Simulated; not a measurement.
# How long does CCSD(T) take for C4H8AlN?

C4H8AlN (SMILES CN=C=[C](C)[AlH2]) has 14 atoms, and is taken here as neutral and with spin multiplicity 1. A run at the CCSD(T)/def2-TZVPP level (309 basis functions) took 19 min, on 4 threads of an Arm Neoverse V1.

Neighbour distances include: Al–C 1.92 Å, C–N 1.21 to 1.44 Å, C–C 1.31 to 1.51 Å, Al–H 1.59 Å. Single points, run with an electronic-structure code. Hardware for each run: 4 threads of an Arm Neoverse V1.

| Method | Basis | Energy (hartree) | Correlation energy (hartree) | HOMO–LUMO gap (eV) | Dipole (D) | Wall time | Notes |
| --- | --- | --- | --- | --- | --- | --- | --- |
| PBE-D4 | def2-TZVPP (309 functions) | −454.04523 | – | 3.41 | 1.71 | 3.5 s | also forces |
| r²SCAN-D4 | def2-TZVPP (309 functions) | −454.29967 | – | 3.87 | 1.70 | 7.0 s | also forces |
| PBE0-D4 | def2-TZVPP (309 functions) | −454.08577 | – | 5.21 | – | 4.5 s |  |
| ωB97M-V | def2-TZVPP (309 functions) | −454.33200 | – | 8.92 | 1.62 | 18 s | also forces |
| ωB97X-V | def2-TZVPP (309 functions) | −454.34533 | – | 9.25 | – | 12 s |  |
| B2PLYP | def2-TZVPP (309 functions) | −454.14693 | – | – | – | 8.5 s | 10 frozen orbitals |
| MP2 | def2-QZVPP (595 functions) | −453.54223 | −0.99665 | – | – | 44 s | 10 frozen orbitals |
| CCSD(T) | def2-TZVPP (309 functions) | −453.55533 | −1.02633 | – | – | 19 min | 10 frozen orbitals |

At the same numerical settings on the same kind of machine, r²SCAN-D4/def2-TZVPP took about 2.0 times as long as PBE-D4/def2-TZVPP, and ωB97M-V/def2-TZVPP about 5.1 times. No ratio to PBE-D4/def2-TZVPP is drawn for the other higher levels, since the runs differ in settings.

The CCSD(T)/def2-TZVPP run was launched with `dft run in.yaml --threads 4 --pin off --events-out ev --progress --plain --max-ram 10444MiB`.

Each time is the wall time of a single run on a shared host, where other jobs can slow it. The program was a development build of December 2026, and later builds may differ in speed. Unless noted, its times include a search for a lower state from other starts. The results hold for the settings shown, and need not be converged.
